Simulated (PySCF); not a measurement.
# The cost of calculations on C13H13N3O3

C13H13N3O3 (SMILES CN(C)c1ccc(C=C2C(=O)NC(=O)NC2=O)cc1) has 32 atoms, and is taken here as neutral and with spin multiplicity 1. An NMR calculation at the B3LYP/pcSseg-1 level (388 basis functions) needed 5.0 min in PySCF, on 1 thread of an AMD EPYC 9R14 (Zen 4). Every run below took under ten minutes.

Neighbour distances include: C–O 1.21 Å, C–N 1.36 to 1.44 Å, C–C 1.37 to 1.47 Å, N–H 1.01 Å. NMR calculations, computed with PySCF 2.14.0 (with in-house routines). Settings: pcSseg-1 (388 functions); density fitting. Hardware for each run: 1 thread of an AMD EPYC 9R14 (Zen 4).

| Method | Mean C shielding (ppm) | Mean H shielding (ppm) | HOMO–LUMO gap (eV) | Wall time | Notes |
| --- | --- | --- | --- | --- | --- |
| PBE | 57.8 | 26.02 | 2.20 | 7.2 min |  |
| B3LYP | 53.7 | 26.19 | 3.40 | 5.0 min |  |
| PBE0 | 59.5 | 26.01 | 3.70 | 7.2 min | also fields on a grid |

No ratio to PBE is drawn for B3LYP or PBE0, because of different settings or possibly different loads on the hosts. A busy host probably lengthened the runs of PBE, B3LYP and PBE0.

Each time is the wall time of a single run on a shared host, where other jobs can slow it. The results hold for the settings shown, and need not be converged.
